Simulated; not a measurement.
# What PBE and CCSD(T) cost for CH3MgO

CH3MgO has 6 atoms, and is taken here as neutral and with spin multiplicity 2. A run at the CCSD(T)/def2-TZVPP level (136 basis functions) finished in 71 s, on 2 threads of an Arm Neoverse V1. Every run below took under five minutes.

Neighbour distances: Mg–O 2.25 Å, C–O 1.17 Å, Mg–H 1.72 Å, C–H 1.12 Å. Single points, computed with an electronic-structure code. Settings: def2-TZVPP (136 functions); unrestricted. Hardware for each run: 2 threads of an Arm Neoverse V1.
- PBE-D4: 2.8 s; energy −314.88937 hartree
- r²SCAN-D4: 5.5 s; energy −315.05799 hartree
- B3LYP-D4: 2.3 s; energy −315.18155 hartree
- PBE0-D4: 2.3 s; energy −314.90779 hartree
- ωB97M-V: 9.0 s; energy −315.08832 hartree
- CCSD(T) (3 frozen orbitals): 71 s; energy −314.67067 hartree, correlation energy −0.62873 hartree

No ratio to PBE-D4 is drawn for the higher levels, because of different settings or searches for a lower state.

The CCSD(T) run was launched with `dft run in.yaml --threads 2 --pin off --events-out ev --progress --plain --max-ram 4352MiB`.

Times are wall-clock times, each measured once on a host shared with other jobs, which makes it rough. The times of the program are those of a development build of December 2026. Unless noted, its times include a search for a lower state from other starts. The results hold for the settings shown, and need not be converged.
